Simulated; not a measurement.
# The cost of calculations on CH4B2O

CH4B2O (SMILES OB1BC1) has 8 atoms, and is taken here as neutral and with spin multiplicity 1. A run at the CCSD(T)/def2-TZVPP level (180 basis functions) needed 27 s, on 2 threads of an Arm Neoverse V2. Every run below took under a minute.

Neighbour distances include: B–O 1.34 Å, B–C 1.49 to 1.67 Å, B–B 1.54 Å, O–H 0.96 Å. Single points, run with an electronic-structure code. Each one ran with 2 threads of an Arm Neoverse V2.

| Method | Basis | Energy (hartree) | Correlation energy (hartree) | HOMO–LUMO gap (eV) | Dipole (D) | Wall time | Notes |
| --- | --- | --- | --- | --- | --- | --- | --- |
| LDA | def2-TZVPP (180 functions) | −163.99248 | – | 4.04 | – | 0.85 s |  |
| revPBE-D4 | def2-TZVPP (180 functions) | −165.43661 | – | 4.18 | – | 1.4 s |  |
| B97M-V | def2-TZVPP (180 functions) | −165.47572 | – | 4.69 | – | 6.0 s |  |
| r²SCAN-D4 | def2-TZVPP (180 functions) | −165.37623 | – | 4.61 | 1.62 | 3.0 s | also forces |
| CAM-B3LYP-D4 | def2-TZVPP (180 functions) | −165.38918 | – | 8.81 | – | 1.9 s |  |
| HSE06-D4 | def2-TZVPP (180 functions) | −165.26247 | – | 5.53 | – | 1.8 s |  |
| PBE0-D4 | def2-TZVPP (180 functions) | −165.27219 | – | 6.31 | – | 1.6 s |  |
| PBE-QIDH | def2-TZVPP (180 functions) | −165.23950 | – | – | – | 2.9 s | 4 frozen orbitals |
| MP2 | def2-QZVPP (348 functions) | −165.10918 | −0.64898 | – | – | 10 s | 4 frozen orbitals |
| RPA@PBE | def2-TZVPP (180 functions) | −165.40575 | −0.99006 | – | – | 3.1 s | 4 frozen orbitals |
| CCSD(T) | def2-TZVPP (180 functions) | −165.11092 | −0.65847 | – | – | 27 s | 4 frozen orbitals |

At the same numerical settings on the same kind of machine, PBE-QIDH/def2-TZVPP took about 2.1 times as long as revPBE-D4/def2-TZVPP, RPA@PBE/def2-TZVPP about 2.3 times and CCSD(T)/def2-TZVPP about 20 times. No ratio to revPBE-D4/def2-TZVPP is drawn for r²SCAN-D4/def2-TZVPP or MP2/def2-QZVPP, since the runs differ in settings.

The CCSD(T)/def2-TZVPP run was launched with `dft run in.yaml --threads 2 --pin off --events-out ev --progress --plain --max-ram 4352MiB`.

Times are wall-clock times, each measured once on a shared host, where other jobs can slow it. The times of the program are those of a development build of December 2026. Unless noted, its times include a search for a lower state from other starts. Results belong to these settings; their convergence is not shown here.
